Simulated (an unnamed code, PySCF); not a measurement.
# GeCl3 at 14 levels of theory: results, times and hardware

GeCl3 has 4 atoms, and is taken here as neutral and with spin multiplicity 2. A run at the CCSDT(Q)/cc-pVDZ level (81 basis functions) took 49 s in the unnamed code, on one NVIDIA H100 GPU and 2 threads of an AMD EPYC 7R13 (Zen 3).

Neighbour distances: Ge–Cl 2.15 Å. Single points, run with the unnamed code. Settings: cc-pVDZ (81 functions); unrestricted.

| Method | Energy (hartree) | Correlation energy (hartree) | Dipole (D) | Wall time | Hardware | Notes |
| --- | --- | --- | --- | --- | --- | --- |
| PBE | −3456.80646 | – | – | 3.1 s | 1 thread, AMD EPYC 7R13 (Zen 3) |  |
| r²SCAN | −3457.58598 | – | 1.18 | 8.5 s | 1 thread, AMD EPYC 7R13 (Zen 3) | also forces |
| HF | −3453.95478 | – | – | 2.5 s | 1 thread, AMD EPYC 7R13 (Zen 3) |  |
| B3LYP | −3457.76706 | – | – | 4.7 s | 1 thread, AMD EPYC 7R13 (Zen 3) |  |
| PBE0 | −3456.97154 | – | 1.23 | 6.5 s | 1 thread, AMD EPYC 7R13 (Zen 3) | also forces |
| r²SCAN0 | −3457.55808 | – | – | 10 s | 1 thread, AMD EPYC 7R13 (Zen 3) |  |
| B2PLYP | −3456.82728 | – | – | 6.0 s | 1 thread, AMD EPYC 7R13 (Zen 3) | 29 frozen orbitals |
| RPA@PBE | −3454.66725 | −0.76201 | – | 4.3 s | 1 thread, AMD EPYC 7R13 (Zen 3) | 29 frozen orbitals |
| CCSD(T) | −3454.47429 | −0.51951 | – | 30 s | 1 thread, AMD EPYC 7R13 (Zen 3) | 29 frozen orbitals; also forces |
| CCSDT(Q) | −3454.47662 | −0.52182 | – | 49 s | 1 × NVIDIA H100 + 2 threads, AMD EPYC 7R13 (Zen 3) | 29 frozen orbitals |

No ratio to PBE is drawn for the higher levels, because of different hardware or settings or searches for a lower state.

Neighbour distances: Ge–Cl 2.15 Å. Single points, computed with PySCF 2.14.0. Settings: unrestricted; density fitting. Hardware for each run: 2 threads of an AMD EPYC 7R43 (Zen 3).

| Method | Basis | Energy (hartree) | Correlation energy (hartree) | Dipole (D) | Notes |
| --- | --- | --- | --- | --- | --- |
| PBE-D4 | def2-TZVPP (174 functions) | −3456.88167 | – | 1.00 |  |
| r²SCAN-D4 | def2-TZVPP (174 functions) | −3457.65438 | – | 1.09 |  |
| ωB97M-V | def2-TZVPP (174 functions) | −3457.56942 | – | 1.22 |  |
| B2PLYP | def2-TZVPP (174 functions) | −3456.99134 | – | – | 24 frozen orbitals |
| MP2 | def2-TZVPP (174 functions) | −3454.80233 | −0.78347 | – | 24 frozen orbitals |
| CCSD(T) | def2-SVP (86 functions) | −3453.91679 | −0.64205 | – | 24 frozen orbitals |

The CCSDT(Q)/cc-pVDZ run was launched with `dft run in.yaml --threads 2 --pin off --events-out ev --progress --plain --max-ram 24576MiB --backend cuda --devices 0, --max-vram 18GiB`.

Each time is the wall time of a single run on a host shared with other jobs, which makes it rough. Other jobs may have used the GPU too. The times of the unnamed code are those of a development build of December 2026. Unless noted, its times include a search for a lower state from other starts. The results hold for the settings shown, and need not be converged.
